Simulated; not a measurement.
SiH5O at 6 levels of theory: results, times and hardware

SiH5O has 7 atoms, and is taken here with a charge of +1 and with spin multiplicity 1. A run at the CCSD(T)/def2-TZVPP level (143 basis functions) needed 6.5 s, on 2 threads of an Arm Neoverse V2. Every run below took under ten seconds.

Neighbour distances: Si–H 1.47 to 1.50 Å, O–H 0.96 Å. No bond of normal length joins H2O and SiH3, which come within 1.87 Å. Single points, run with an electronic-structure code. Settings: def2-TZVPP (143 functions). Each one ran with 2 threads of an Arm Neoverse V2.

Method     Energy (hartree)  Correlation energy (hartree)  HOMO–LUMO gap (eV)  Wall time  Notes
PBE-D4     −367.17904        –                             –                   0.75 s
r²SCAN-D4  −367.34481        –                             –                   1.6 s
B3LYP-D4   −367.45171        –                             –                   1.1 s
PBE0-D4    −367.20995        –                             4.12                0.95 s
ωB97M-V    −367.35748        –                             –                   3.3 s
CCSD(T)    −366.84308        −0.40867                      –                   6.5 s      6 frozen orbitals

On like hardware and at like settings, ωB97M-V took about 2.1 times as long as r²SCAN-D4, and CCSD(T) about 4.2 times. No ratio to r²SCAN-D4 is drawn for PBE0-D4, because of a very short run.

The CCSD(T) run was launched with:
    dft run in.yaml --threads 2 --pin off --events-out ev --progress --plain --max-ram 4352MiB

Times are wall-clock times, each measured once on a host shared with other jobs, which makes it rough. The program was a development build of December 2026, and later builds may differ in speed. Unless noted, its times include a search for a lower state from other starts. The results hold for the settings shown, and need not be converged.
